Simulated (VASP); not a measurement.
# How long does HSE06 take for PuS?

The system is a crystal of composition PuS. A run at the HSE06 level (2 atoms, 6×6×6 k mesh) needed 70 min in VASP, with 4 MPI ranks on an AMD EPYC 7R13 (Zen 3).

Cell: 2 atoms, space group F-43m, edges of 4.543 Å, angles of 60°, 33.14 Å³ per atom. Single points, run with VASP 6.6.1.
- PBE+U (plane waves to 500 eV with PAW (Pu, S); 8×8×8 mesh; U = 2 eV on Pu; no spin polarisation; also fields on a grid): 2.9 min with 1 MPI rank on an Intel Xeon Platinum 8488C (Sapphire Rapids); no gap, pressure −1.8 GPa
- HSE06 (plane waves to 450 eV with PAW (Pu, S); 6×6×6 mesh; spin-polarised; also populations): 70 min with 4 MPI ranks on an AMD EPYC 7R13 (Zen 3); no gap, pressure −4.1 GPa, net moment 6.00 μB

No cost ratio is given, since the runs differ in hardware and settings. The time of HSE06 includes a first step with PBE, which took 17 s.

Each step of the HSE06 run was launched with `mpirun -np 4 vasp_std > vasp.out`.

Each time is the wall time of a single run on a host shared with other jobs, which makes it rough. Some runs may not have reached the lowest state. Results belong to these settings; their convergence is not shown here.
